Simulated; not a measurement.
# Timings for Rb3: PBE, PBE0 and more

Rb3 has 3 atoms, and is taken here as neutral and with spin multiplicity 2. A run at the PBE0/def2-TZVP level (99 basis functions) needed 28 s, on 4 threads of an Arm Neoverse V2.

Neighbour distances: Rb–Rb 4.74 Å. Single points, run with an electronic-structure code. Settings: def2-TZVP (99 functions); unrestricted; core potential. Hardware for each run: 4 threads of an Arm Neoverse V2.

| Method | Energy (hartree) | Wall time | Notes |
| --- | --- | --- | --- |
| PBE | −72.27322 | 4.3 s | no search from other starts; started from an earlier run |
| r²SCAN | −72.30794 | 18 s | no search from other starts; started from an earlier run |
| PBE0 | −72.26850 | 28 s |  |

No ratio to PBE is drawn for r²SCAN or PBE0, because of different settings or a start from an earlier run. ⟨S²⟩ of the unrestricted determinant reaches 0.95, against 0.75 for a pure spin state.

The PBE0 run was launched with `dft run in.yaml --threads 4 --pin off --events-out ev --progress --plain --max-ram 3916MiB`.

Each time is the wall time of a single run on a host shared with other jobs, which makes it rough. The times of the program are those of a development build of December 2026. Unless noted, its times include a search for a lower state from other starts. Results belong to these settings; their convergence is not shown here.
